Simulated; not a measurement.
# Si2H3BrF: results and run times by method

Si2H3BrF (SMILES F[SiH][SiH2]Br) has 7 atoms, and is taken here as neutral and with spin multiplicity 2. A run at the CCSD(T)/def2-SVP level (97 basis functions) finished in 12 s, on 2 threads of an Intel Xeon 6975P-C (Granite Rapids). Every run below took under a minute.

Neighbour distances: Si–Br 2.24 Å, Si–Si 2.34 Å, Si–F 1.63 Å, Si–H 1.49 to 1.50 Å. Single points, run with an electronic-structure code. Settings: unrestricted. Each one ran with 2 threads of an Intel Xeon 6975P-C (Granite Rapids).

| Method | Basis | Energy (hartree) | Correlation energy (hartree) | Wall time | Notes |
| --- | --- | --- | --- | --- | --- |
| MP2 | def2-TZVPP (205 functions) | −3252.34546 | −0.74164 | 4.5 s | 20 frozen orbitals |
| CCSD(T) | def2-SVP (97 functions) | −3251.58051 | −0.63631 | 12 s | 20 frozen orbitals |

No cost ratio is given, since the runs differ in settings.

Another geometry was used too. Neighbour distances: Si–Br 2.25 Å, Si–Si 2.28 Å, Si–F 1.63 Å, Si–H 1.46 Å. Single point, run with an electronic-structure code. Settings: def2-SVP (97 functions); unrestricted; no search from other starts. r²SCAN-D4 took 1.6 s on 2 threads of an Intel Xeon 6975P-C (Granite Rapids). Result: energy −3254.15055 hartree.

The CCSD(T)/def2-SVP run was launched with `dft run input.yaml --threads 2 --pin off --max-ram 4350MiB --events-out events.jsonl --progress --plain --runs-dir runs`.

Each time is the wall time of a single run on a host shared with other jobs, which makes it rough. The times of the program are those of a development build of December 2026. Unless noted, its times include a search for a lower state from other starts. The results hold for the settings shown, and need not be converged.
